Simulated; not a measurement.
How long does CCSD(T) take for C3H5Al?

C3H5Al has 9 atoms, and is taken here as neutral and with spin multiplicity 1. A run at the CCSD(T)/def2-TZVPP level (205 basis functions) finished in 17 s, on 2 threads of an AMD EPYC 9R45 (Zen 5). Every run below took under a minute.

Neighbour distances: Al–C 1.91 to 2.28 Å, C–C 1.35 to 1.52 Å, Al–H 1.59 Å, C–H 1.08 to 1.09 Å. Single points, run with an electronic-structure code. Settings: def2-TZVPP (205 functions). Each run used 2 threads of an AMD EPYC 9R45 (Zen 5).

Method     Energy (hartree)  Correlation energy (hartree)  HOMO–LUMO gap (eV)  Wall time  Notes
PBE-D4     −359.45695        –                             –                   0.90 s
r²SCAN-D4  −359.65078        –                             –                   1.6 s
B3LYP-D4   −359.78910        –                             –                   1.1 s
PBE0-D4    −359.49508        –                             6.09                1.2 s
ωB97M-V    −359.67681        –                             –                   3.0 s
CCSD(T)    −359.05067        −0.62224                      –                   17 s       8 frozen orbitals

On like hardware and at like settings, ωB97M-V took about 2.0 times as long as r²SCAN-D4, and CCSD(T) about 11 times.

The CCSD(T) run was launched with:
    dft run in.yaml --threads 2 --pin off --events-out ev --progress --plain --max-ram 4352MiB

Each time is the wall time of a single run on a shared host, where other jobs can slow it. The times of the program are those of a development build of December 2026. Unless noted, its times include a search for a lower state from other starts. The results hold for the settings shown, and need not be converged.
